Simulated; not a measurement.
# How long does r²SCAN take for Sn2SeS?

The system is a crystal of composition Sn2SeS. A run at the r²SCAN level (4 atoms, 8×6×6 k mesh) took 3.5 min, on 1 thread of an Intel Xeon 6975P-C (Granite Rapids). Every run below took under five minutes.

Cell: 4 atoms, space group Cm, edges of 4.154, 4.436 and 6.256 Å, angles of 90°, 109.3° and 90°, 27.20 Å³ per atom. Single points with forces, stress, bands on a path, DOS, Bader charges, populations and fields on a grid, run with an electronic-structure code. Settings: an 8×6×6 k mesh; no spin polarisation. Hardware for each run: 1 thread of an Intel Xeon 6975P-C (Granite Rapids).

| Method | Basis | Gap (eV) | Pressure (GPa) | Largest force (eV/Å) | Wall time |
| --- | --- | --- | --- | --- | --- |
| PBE | PAW, 420 eV | 0.81 | 0.0 | 0.006 | 2.0 min |
| r²SCAN | PAW, 500 eV | 1.00 | −1.2 | 0.224 | 3.5 min |

No ratio is drawn from the two times, since the runs differ in settings.

The r²SCAN run was launched with `dft run input.yaml --threads 1 --pin off --max-ram 2560MiB --backend cpu --events-out ev --progress --plain --runs-dir out`.

Times are wall-clock times, each measured once on a shared host, where other jobs can slow it. The times of the program are those of a development build of December 2026. Gaps are read on the k mesh, which can miss the band edges. The results hold for the settings shown, and need not be converged.
